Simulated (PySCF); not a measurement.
# C9H5FO2 at 2 levels of theory: results, times and hardware

C9H5FO2 (SMILES O=C(F)c1cc2ccccc2o1) has 17 atoms, and is taken here as neutral and with spin multiplicity 1. An NMR calculation at the PBE0/pcSseg-1 level (229 basis functions) took 42 s in PySCF, on 1 thread of an Arm Neoverse V1.

Neighbour distances: C–F 1.34 Å, C–O 1.18 to 1.36 Å, C–C 1.37 to 1.46 Å, C–H 1.09 Å. NMR calculations, computed with PySCF 2.14.0 (with in-house routines). Settings: density fitting. Each one ran with 1 thread of an Arm Neoverse V1.

| Method | Basis | Mean C shielding (ppm) | Mean H shielding (ppm) | HOMO–LUMO gap (eV) | Wall time | Notes |
| --- | --- | --- | --- | --- | --- | --- |
| PBE0 | pcSseg-1 (229 functions) | 47.7 | 23.38 | 4.99 | 42 s | continuum solvent, cyclohexane |
| mPW1PW91 | pcSseg-2 (502 functions) | 42.6 | 23.49 | 4.98 | 2.8 min |  |

No ratio is drawn from the two times, since the runs differ in settings.

Each time is the wall time of a single run on a host shared with other jobs, which makes it rough. Results belong to these settings; their convergence is not shown here.
